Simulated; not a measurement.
# What r²SCAN and CCSD(T) cost for CHBClGe

CHBClGe (SMILES Cl[B+][CH]=[Ge]) has 5 atoms, and is taken here with a charge of +1 and with spin multiplicity 1. A run at the CCSD(T)/def2-TZVP level (153 basis functions) finished in 59 s, on 1 thread of an Arm Neoverse V1. Every run below took under five minutes.

Neighbour distances: Ge–C 1.86 Å, B–Cl 1.64 Å, B–C 1.41 Å, C–H 1.10 Å. Single points, computed with an electronic-structure code. Each one ran with 1 thread of an Arm Neoverse V1.
- PBE0 (def2-TZVPD, 183 functions; also forces): 9.6 s; energy −2600.00991 hartree, HOMO–LUMO gap 4.54 eV
- CCSD(T) (def2-TZVP, 153 functions; 16 frozen orbitals): 59 s; energy −2598.45460 hartree, correlation energy −0.67918 hartree

No ratio is drawn from the two times, since the runs differ in settings.

Another geometry was used too. Neighbour distances: Ge–C 1.88 Å, B–Cl 1.57 Å, B–C 1.44 Å, C–H 1.10 Å. Single point, run with an electronic-structure code. Settings: def2-SVP (83 functions); no search from other starts. r²SCAN-D4 took 2.6 s on 1 thread of an Arm Neoverse V1. Result: energy −2599.93672 hartree.

The CCSD(T)/def2-TZVP run was launched with `dft run input.yaml --threads 1 --pin off --max-ram 2610MiB --events-out events.jsonl --progress --plain --runs-dir runs`.

Each time is the wall time of a single run on a host shared with other jobs, which makes it rough. The program was a development build of December 2026, and later builds may differ in speed. Unless noted, its times include a search for a lower state from other starts. Results belong to these settings; their convergence is not shown here.
